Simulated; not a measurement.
# The cost of calculations on C7H9B

C7H9B (SMILES C=CC1=CC(C)=CB1) has 17 atoms, and is taken here as neutral and with spin multiplicity 1. A run at the CCSD(T)/def2-SVP level (157 basis functions) finished in 3.9 min, on 2 threads of an AMD EPYC (Zen 3). Every run below took under five minutes.

Neighbour distances: C–C 1.36 to 1.51 Å, B–C 1.55 to 1.62 Å, C–H 1.10 to 1.11 Å, B–H 1.22 Å. Single points, run with an electronic-structure code. Each run used 2 threads of an AMD EPYC (Zen 3).

| Method | Basis | Energy (hartree) | Correlation energy (hartree) | Wall time | Notes |
| --- | --- | --- | --- | --- | --- |
| MP2 | def2-TZVPP (374 functions) | −296.25056 | −1.21334 | 83 s | 8 frozen orbitals |
| CCSD(T) | def2-SVP (157 functions) | −295.83866 | −1.11955 | 3.9 min | 8 frozen orbitals |

No ratio is drawn from the two times, since the runs differ in settings.

Another geometry was used too. Neighbour distances: C–C 1.33 to 1.49 Å, B–C 1.55 to 1.60 Å, C–H 1.08 to 1.09 Å, B–H 1.17 Å. Single point, computed with an electronic-structure code. Settings: def2-SVP (157 functions); no search from other starts. r²SCAN-D4 took 15 s on 2 threads of an AMD EPYC (Zen 3). Result: energy −296.53628 hartree, HOMO–LUMO gap 1.66 eV.

The CCSD(T)/def2-SVP run was launched with `dft run input.yaml --threads 2 --pin off --max-ram 5220MiB --events-out events.jsonl --progress --plain --runs-dir runs`.

Times are wall-clock times, each measured once on a shared host, where other jobs can slow it. The program was a development build of December 2026, and later builds may differ in speed. Unless noted, its times include a search for a lower state from other starts. Results belong to these settings; their convergence is not shown here.
